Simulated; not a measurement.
Timings for C2H6B2F2: r²SCAN, CCSD(T) and more

C2H6B2F2 (SMILES BC(C)B(F)F) has 12 atoms, and is taken here as neutral and with spin multiplicity 1. A run at the CCSD(T)/def2-SVP level (114 basis functions) needed 18 s, on 2 threads of an Arm Neoverse V1. Every run below took under a minute.

Neighbour distances include: B–F 1.33 Å, C–C 1.54 Å, B–C 1.56 to 1.58 Å, C–H 1.11 to 1.12 Å. Single points, run with an electronic-structure code. Hardware for each run: 2 threads of an Arm Neoverse V1.

Method   Basis                       Energy (hartree)  Correlation energy (hartree)  Wall time  Notes
MP2      def2-TZVPP (270 functions)  −328.76927        −1.03787                      7.2 s      6 frozen orbitals
CCSD(T)  def2-SVP (114 functions)    −328.22793        −0.88566                      18 s       6 frozen orbitals

No ratio is drawn from the two times, since the runs differ in settings.

Another geometry was used too. Neighbour distances include: B–F 1.32 Å, C–C 1.54 Å, B–C 1.58 Å, C–H 1.09 to 1.10 Å. Single point, run with an electronic-structure code. Settings: def2-SVP (114 functions); no search from other starts. r²SCAN-D4 took 2.1 s on 2 threads of an Arm Neoverse V1. Result: energy −328.89639 hartree.

The CCSD(T)/def2-SVP run was launched with:
    dft run input.yaml --threads 2 --pin off --max-ram 4350MiB --events-out events.jsonl --progress --plain --runs-dir runs

Times are wall-clock times, each measured once on a shared host, where other jobs can slow it. The times of the program are those of a development build of December 2026. Unless noted, its times include a search for a lower state from other starts. The results hold for the settings shown, and need not be converged.
